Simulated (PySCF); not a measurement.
# C5H11NSe: results and run times by method

C5H11NSe (SMILES CN1CC[Se]CC1) has 18 atoms, and is taken here as neutral and with spin multiplicity 1. A run at the PBE0/6-311G** level (218 basis functions) needed 19 s in PySCF, on 1 thread of an Intel Xeon Platinum 8488C (Sapphire Rapids). Every run below took under a minute.

Neighbour distances: C–Se 1.96 to 1.97 Å, C–N 1.44 to 1.45 Å, C–C 1.52 to 1.53 Å, C–H 1.09 to 1.11 Å. Single points, run with PySCF 2.14.0 (with in-house routines). Settings: density fitting. Each one ran with 1 thread of an Intel Xeon Platinum 8488C (Sapphire Rapids).

| Method | Basis | Energy (hartree) | HOMO–LUMO gap (eV) | Dipole (D) | Wall time |
| --- | --- | --- | --- | --- | --- |
| revPBE | pcSseg-1 (198 functions) | −2652.87328 | 4.03 | 2.13 | 28 s |
| PBE0 | 6-311G** (218 functions) | −2652.87251 | 6.05 | 2.30 | 19 s |

No ratio is drawn from the two times, since the runs differ in settings.

Times are wall-clock times, each measured once on a shared host, where other jobs can slow it. Results belong to these settings; their convergence is not shown here.
